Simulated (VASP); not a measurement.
# What LDA and r²SCAN cost for Cr3Ni

The system is a crystal of composition Cr3Ni. A relaxation of cell and atoms at the r²SCAN level (4 atoms, 7×7×7 k mesh) took 10 min in VASP, with 1 MPI rank on an AMD EPYC (Zen 5).

Starting cell: 4 atoms, space group Pm-3m, edges of 3.569 Å, angles of 90°, 11.37 Å³ per atom. Relaxations of cell and atoms, run with VASP 6.6.1. Further output: populations. Settings: plane waves to 600 eV with PAW (Cr_pv, Ni); a 7×7×7 k mesh; spin-polarised.

| Method | Relaxed volume (Å³/atom) | Gap (eV) | Wall time | Hardware |
| --- | --- | --- | --- | --- |
| LDA | 10.66 | none | 2.6 min | 1 MPI rank, Intel Xeon 6975P-C (Granite Rapids) |
| PBEsol-D3(BJ) | 10.69 | none | 2.1 min | 1 MPI rank, Intel Xeon 6975P-C (Granite Rapids) |
| r²SCAN | 11.15 | none | 10 min | 1 MPI rank, AMD EPYC (Zen 5) |

No ratio to LDA is drawn for r²SCAN, since the runs differ in hardware. The time of r²SCAN includes a first step with PBE, which took 57 s.

Each step of the r²SCAN run was launched with `mpirun -np 1 vasp_std > vasp.out`.

Each time is the wall time of a single run on a host shared with other jobs, which makes it rough. Some runs may not have reached the lowest state. The results hold for the settings shown, and need not be converged.
